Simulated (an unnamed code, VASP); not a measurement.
# Zn6Si6C6O6: results and run times by method

The system is an interface cell of composition Zn6Si6C6O6. A run at the HSE06 level (24 atoms, 6×4×2 k mesh) took 72 s in the unnamed code, on 8 threads of an Intel Xeon 6975P-C (Granite Rapids).

Cell: 24 atoms, edges of 3.282, 5.288 and 16.433 Å, angles of 90°. Single points with fields on a grid, computed with the unnamed code. Settings: no spin polarisation. Each one ran with 8 threads of an Intel Xeon 6975P-C (Granite Rapids).
- r²SCAN (plane waves to 500 eV with PAW (an earlier set); 8×6×2 mesh; also forces): 21 s; gap 0.99 eV, largest force 0.227 eV/Å
- HSE06 (plane waves to 420 eV with PAW (an earlier set); 6×4×2 mesh): 72 s; gap 1.60 eV

No cost ratio is given, since the runs differ in settings.

The cell is the same as above. Single point with forces and stress, run with VASP 6.6.1. Settings: plane waves to 520 eV with PAW (C, O, Si, Zn); an 8×6×2 k mesh; no spin polarisation. PBE result: gap 0.82 eV, largest force 0.038 eV/Å.

The HSE06 run was launched with `dft run input.yaml --threads 8 --pin off --max-ram 22528MiB --backend cpu --events-out ev --progress --plain --runs-dir out`.

Each time is the wall time of a single run on a host shared with other jobs, which makes it rough. The times of the unnamed code are those of a development build of December 2026. Gaps lie between the cell's highest filled and lowest empty level on the k mesh. Results belong to these settings; their convergence is not shown here.
